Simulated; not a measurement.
Timings for C7H4: PBE, CCSD(T) and more

C7H4 has 11 atoms, and is taken here as neutral and with spin multiplicity 1. A run at the CCSD(T)/def2-TZVP level (241 basis functions) needed 3.4 min, on 4 threads of an Intel Xeon Platinum 8259CL (Cascade Lake), building on an earlier run.

Neighbour distances: C–C 1.22 to 1.53 Å, C–H 1.07 to 1.10 Å. Single points, run with an electronic-structure code. Settings: def2-TZVP (241 functions); no search from other starts; started from an earlier run. Each one ran with 4 threads of an Intel Xeon Platinum 8259CL (Cascade Lake).

Method        Energy (hartree)  Correlation energy (hartree)  HOMO–LUMO gap (eV)  Dipole (D)  Wall time  Notes
PBE-D4        −268.67612        –                             3.69                0.88        2.4 s      also forces
r²SCAN-D4     −268.85024        –                             4.03                –           3.0 s
CAM-B3LYP-D4  −268.86128        –                             8.11                –           3.1 s
PBE0-D4       −268.68517        –                             5.72                –           3.2 s
ωB97M-V       −268.90915        –                             9.92                –           6.5 s
RPA@PBE       −268.85938        −1.65599                      –                   –           4.3 s      7 frozen orbitals
CCSD(T)       −268.40388        −1.13846                      –                   –           3.4 min    7 frozen orbitals

No ratio to PBE-D4 is drawn for the higher levels, since the runs differ in settings.

The CCSD(T) run was launched with:
    dft run in.yaml --threads 4 --pin off --events-out ev --progress --plain --max-ram 4787MiB

Times are wall-clock times, each measured once on a shared host, where other jobs can slow it. The times of the program are those of a development build of December 2026. The results hold for the settings shown, and need not be converged.
